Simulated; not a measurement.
What PBEsol and r²SCAN cost for GeSi2C

The system is a crystal of composition GeSi2C. A relaxation of cell and atoms at the r²SCAN level (12 atoms, 6×6×6 k mesh) needed 4.0 min, on 2 threads of an Intel Xeon 6975P-C (Granite Rapids). Every run below took under ten minutes.

Starting cell: 12 atoms, space group Cm, edges of 5.751, 6.044 and 6.044 Å, angles of 120°, 90° and 90°, 15.16 Å³ per atom. Relaxation of cell and atoms, computed with an electronic-structure code. Further output: fields on a grid. Settings: plane waves to 500 eV with PAW; a 6×6×6 k mesh; no spin polarisation. r²SCAN took 4.0 min on 2 threads of an Intel Xeon 6975P-C (Granite Rapids). Result: relaxed volume 14.94 Å³/atom, gap 1.12 eV.

Starting cell: 12 atoms, space group Cm, edges of 5.746, 6.042 and 6.042 Å, angles of 120°, 90° and 90°, 15.14 Å³ per atom. Relaxation of cell and atoms, computed with an electronic-structure code. Further output: fields on a grid. Settings: plane waves to 420 eV with PAW; a 6×6×6 k mesh; no spin polarisation. PBEsol took 5.1 min on 2 threads of an Arm Neoverse V1. Result: relaxed volume 14.84 Å³/atom, gap 0.75 eV.

The r²SCAN run was launched with:
    dft run input.yaml --threads 2 --pin off --max-ram 5120MiB --backend cpu --events-out ev --progress --plain --runs-dir out

Each time is the wall time of a single run on a host shared with other jobs, which makes it rough. The times of the program are those of a development build of December 2026. Gaps are read on the k mesh, which can miss the band edges. The results hold for the settings shown, and need not be converged.
